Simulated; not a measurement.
How long does CCSD(T) take for CH2ClInSn?

CH2ClInSn has 6 atoms, and is taken here with a charge of +1 and with spin multiplicity 2. A run at the CCSD(T)/def2-SVP level (94 basis functions) finished in 39 s, on 2 threads of an Intel Xeon Platinum 8259CL (Cascade Lake). Every run below took under a minute.

Neighbour distances include: Sn–Cl 2.52 Å, In–Cl 2.92 Å, Sn–C 2.25 Å, In–C 2.68 Å. Single points, computed with an electronic-structure code. Settings: unrestricted; core potential. Hardware for each run: 2 threads of an Intel Xeon Platinum 8259CL (Cascade Lake).

Method   Basis                       Energy (hartree)  Correlation energy (hartree)  Wall time  Notes
PBE0     def2-TZVPD (213 functions)  −903.58112        –                             21 s       also forces
MP2      def2-TZVPP (201 functions)  −901.85146        −0.89187                      31 s       14 frozen orbitals
CCSD(T)  def2-SVP (94 functions)     −901.20572        −0.45670                      39 s       14 frozen orbitals

No ratio to PBE0/def2-TZVPD is drawn for MP2/def2-TZVPP or CCSD(T)/def2-SVP, since the runs differ in settings.

The CCSD(T)/def2-SVP run was launched with:
    dft run input.yaml --threads 2 --pin off --max-ram 4350MiB --events-out events.jsonl --progress --plain --runs-dir runs

Times are wall-clock times, each measured once on a shared host, where other jobs can slow it. The program was a development build of December 2026, and later builds may differ in speed. Unless noted, its times include a search for a lower state from other starts. Results belong to these settings; their convergence is not shown here.
